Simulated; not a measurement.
# Timings for SnNH4OF: HF and r²SCAN

SnNH4OF has 8 atoms, and is taken here as neutral and with spin multiplicity 1. A run at the r²SCAN-D4/def2-SVP level (88 basis functions) took 1.4 s, on 1 thread of an Intel Xeon 6975P-C (Granite Rapids).

Neighbour distances: Sn–F 2.11 Å, Sn–N 2.11 Å, O–H 0.96 Å, N–H 1.01 Å. No bond of normal length joins SnNH2F and H2O, which come within 2.33 Å. Single points, computed with an electronic-structure code. Each run used 1 thread of an Intel Xeon 6975P-C (Granite Rapids).
- r²SCAN-D4 (def2-SVP, 88 functions; no search from other starts; core potential): 1.4 s; energy −446.37153 hartree, HOMO–LUMO gap 4.04 eV
- HF (STO-3G, 46 functions): 0.46 s; energy −6191.19552 hartree

No cost ratio is given, since the runs differ in settings.

The r²SCAN-D4/def2-SVP run was launched with `dft run input.yaml --threads 1 --pin off --max-ram 2610MiB --events-out events.jsonl --progress --plain --runs-dir runs`.

Times are wall-clock times, each measured once on a shared host, where other jobs can slow it. The program was a development build of December 2026, and later builds may differ in speed. Unless noted, its times include a search for a lower state from other starts. Results belong to these settings; their convergence is not shown here.
